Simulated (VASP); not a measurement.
# The cost of calculations on FeO2

The system is a crystal of composition FeO2. A relaxation of cell and atoms at the r²SCAN+U level (6 atoms, 4×4×6 k mesh) took 60 min in VASP, with 1 MPI rank on an AMD EPYC 7R13 (Zen 3).

Starting cell: 6 atoms, space group P4_2/mnm, edges of 4.473, 4.473 and 2.941 Å, angles of 90°, 9.81 Å³ per atom. Relaxations of cell and atoms, computed with VASP 6.6.1. Further output: populations. Settings: a 4×4×6 k mesh; spin-polarised.

| Method | Basis | Relaxed volume (Å³/atom) | Gap (eV) | Net moment (μB) | Wall time | Hardware | Notes |
| --- | --- | --- | --- | --- | --- | --- | --- |
| RPBE+U | PAW (Fe, O), 600 eV | 10.80 | none | 8.17 | 7.3 min | 1 MPI rank, Intel Xeon Platinum 8375C (Ice Lake) | U = 6 eV on Fe |
| r²SCAN+U | PAW (Fe, O), 660 eV | 9.98 | none | 8.00 | 60 min | 1 MPI rank, AMD EPYC 7R13 (Zen 3) | U = 4 eV on Fe |

No cost ratio is given, since the runs differ in hardware and settings. The time of r²SCAN+U includes a first relaxation with PBE, which took 15 min. A busy host probably lengthened the run of r²SCAN+U.

Each step of the r²SCAN+U run was launched with `mpirun -np 1 vasp_std > vasp.out`.

Each time is the wall time of a single run on a shared host, where other jobs can slow it. The results hold for the settings shown, and need not be converged.
